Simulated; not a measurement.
# How long does MP2 take for Al7?

Al7 has 7 atoms, and is taken here with a charge of +1 and with spin multiplicity 3, which need not be its ground state. A run at the MP2/def2-TZVP level (259 basis functions) needed 19 s, on 4 threads of an Arm Neoverse V1, building on an earlier run. Every run below took under a minute.

Neighbour distances: Al–Al 2.58 to 2.71 Å. Single points, run with an electronic-structure code. Settings: unrestricted; no search from other starts. Hardware for each run: 4 threads of an Arm Neoverse V1.

| Method | Basis | Energy (hartree) | Correlation energy (hartree) | Wall time | Notes |
| --- | --- | --- | --- | --- | --- |
| PBE-D4 | def2-TZVP (259 functions) | −1695.93738 | – | 11 s | started from an earlier run |
| r²SCAN-D4 | def2-TZVP (259 functions) | −1696.65785 | – | 59 s | started from an earlier run |
| HF | STO-3G (63 functions) | −1672.66217 | – | 1.1 s |  |
| HSE06-D4 | def2-TZVP (259 functions) | −1696.02472 | – | 23 s | started from an earlier run |
| PBE0-D4 | def2-TZVP (259 functions) | −1696.06336 | – | 27 s | started from an earlier run |
| B2PLYP | def2-TZVP (259 functions) | −1696.00090 | – | 34 s | 35 frozen orbitals; started from an earlier run |
| MP2 | def2-TZVP (259 functions) | −1693.66951 | −0.50331 | 19 s | 35 frozen orbitals; started from an earlier run |

No ratio to PBE-D4/def2-TZVP is drawn for the higher levels, because of a start from an earlier run. ⟨S²⟩ of the unrestricted determinant reaches 3.68, against 2.00 for a pure spin state.

The MP2/def2-TZVP run was launched with `dft run in.yaml --threads 4 --pin off --events-out ev --progress --plain --max-ram 4787MiB`.

Each time is the wall time of a single run on a host shared with other jobs, which makes it rough. The program was a development build of December 2026, and later builds may differ in speed. Results belong to these settings; their convergence is not shown here.
